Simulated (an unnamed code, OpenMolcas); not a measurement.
# Timings for BeF2: PBE, CCSD(T) and more

BeF2 has 3 atoms, and is taken here with a charge of +1 and with spin multiplicity 2. A run at the CCSD(T)/def2-TZVPP level (81 basis functions) needed 3.8 s in the unnamed code, on 4 threads of an Arm Neoverse N1, building on an earlier run.

Neighbour distances: Be–F 1.44 Å. Single points, computed with the unnamed code. Settings: unrestricted; no search from other starts; started from an earlier run. Hardware for each run: 4 threads of an Arm Neoverse N1.

| Method | Basis | Energy (hartree) | Correlation energy (hartree) | Wall time | Notes |
| --- | --- | --- | --- | --- | --- |
| PBE-D4 | def2-TZVP (81 functions) | −213.94275 | – | 2.2 s |  |
| r²SCAN-D4 | def2-TZVP (81 functions) | −214.06363 | – | 3.3 s |  |
| HF | def2-TZVP (81 functions) | −213.25585 | – | 0.70 s |  |
| BHLYP-D4 | def2-TZVP (81 functions) | −214.05449 | – | 3.3 s |  |
| HSE06-D4 | def2-TZVP (81 functions) | −213.91555 | – | 1.9 s |  |
| ωB97X-V | def2-TZVP (81 functions) | −214.05580 | – | 12 s |  |
| MP2 | def2-TZVP (81 functions) | −213.76178 | −0.50593 | 0.60 s | 2 frozen orbitals |
| RPA@PBE | def2-TZVP (81 functions) | −214.09675 | −0.91979 | 1.6 s | 2 frozen orbitals |
| CCSD(T) | def2-TZVPP (81 functions) | −213.79188 | −0.53603 | 3.8 s | 2 frozen orbitals |

No ratio to PBE-D4/def2-TZVP is drawn for the higher levels, because of different settings or a start from an earlier run. The T1 diagnostic reaches 0.053, so coupled cluster is less dependable here than usual.

Another geometry was used too. Neighbour distances: Be–F 1.37 Å. Single points, run with OpenMolcas 26.06. Settings: STO-3G (15 functions). Each run used 1 thread of an Intel Xeon Platinum 8488C (Sapphire Rapids).

| Method | Energy (hartree) | Notes |
| --- | --- | --- |
| PBE | −210.88607 | unrestricted |
| r²SCAN | −211.04041 | unrestricted |
| HF | −210.28243 | restricted open-shell |
| PBE0 | −210.90662 | unrestricted |

The CCSD(T)/def2-TZVPP run was launched with `dft run in.yaml --threads 4 --pin off --events-out ev --progress --plain --max-ram 3916MiB`.

Times are wall-clock times, each measured once on a host shared with other jobs, which makes it rough. The unnamed code was a development build of December 2026, and later builds may differ in speed. Results belong to these settings; their convergence is not shown here.
